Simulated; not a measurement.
Timings for SiN3H7: r²SCAN, CCSD(T) and more

SiN3H7 (SMILES NN[SiH2]N) has 11 atoms, and is taken here as neutral and with spin multiplicity 1. A run at the CCSD(T)/def2-SVP level (95 basis functions) took 5.7 s, on 2 threads of an Arm Neoverse V1. Every run below took under ten seconds.

Neighbour distances: Si–N 1.72 to 1.73 Å, N–N 1.40 Å, Si–H 1.50 Å, N–H 1.01 to 1.02 Å. Single points, computed with an electronic-structure code. Hardware for each run: 2 threads of an Arm Neoverse V1.

Method   Basis                       Energy (hartree)  Correlation energy (hartree)  Wall time  Notes
MP2      def2-TZVPP (233 functions)  −457.22460        −0.77000                      4.5 s      8 frozen orbitals
CCSD(T)  def2-SVP (95 functions)     −456.82008        −0.67622                      5.7 s      8 frozen orbitals

No cost ratio is given, since the runs differ in settings.

Another geometry was used too. Neighbour distances: Si–N 1.72 to 1.73 Å, N–N 1.43 Å, Si–H 1.46 to 1.47 Å, N–H 1.01 to 1.02 Å. Single point, computed with an electronic-structure code. Settings: def2-SVP (95 functions); no search from other starts. r²SCAN-D4 took 1.9 s on 2 threads of an Arm Neoverse V1. Result: energy −457.62007 hartree, HOMO–LUMO gap 6.09 eV.

The CCSD(T)/def2-SVP run was launched with:
    dft run input.yaml --threads 2 --pin off --max-ram 5220MiB --events-out events.jsonl --progress --plain --runs-dir runs

Times are wall-clock times, each measured once on a host shared with other jobs, which makes it rough. The times of the program are those of a development build of December 2026. Unless noted, its times include a search for a lower state from other starts. Results belong to these settings; their convergence is not shown here.
